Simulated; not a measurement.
# The cost of calculations on Cd5Zn27Se32

The system is a periodic cell of composition Cd5Zn27Se32. A run at the HSE06 level (64 atoms, 1×1×1 k mesh) needed 44 s, on one NVIDIA GB300 GPU and 32 threads of an Arm Neoverse V2. Every run below took under a minute.

Cell: 64 atoms, space group P1, edges of 11.405 Å, angles of 90°, 23.18 Å³ per atom. Single points with forces, populations and analysis of states, run with an electronic-structure code. Settings: a 1×1×1 k mesh; no spin polarisation. Hardware for each run: one NVIDIA GB300 GPU and 32 threads of an Arm Neoverse V2.

| Method | Basis | Gap (eV) | Largest force (eV/Å) | Wall time |
| --- | --- | --- | --- | --- |
| PBE | PAW, 420 eV | 1.16 | 0.065 | 3.4 s |
| r²SCAN | PAW, 500 eV | 1.72 | 0.091 | 5.4 s |
| HSE06 | PAW, 420 eV | 2.29 | 0.066 | 44 s |

No ratio to PBE is drawn for r²SCAN or HSE06, because of different settings or a GPU on a shared host. From PBE to HSE06 the gap goes from 1.16 to 2.29 eV.

Times are wall-clock times, each measured once on a shared host, where other jobs can slow it. Other jobs may have used the GPU too. The times of the program are those of a development build of December 2026. Gaps are read on the k mesh, which can miss the band edges. The results hold for the settings shown, and need not be converged.
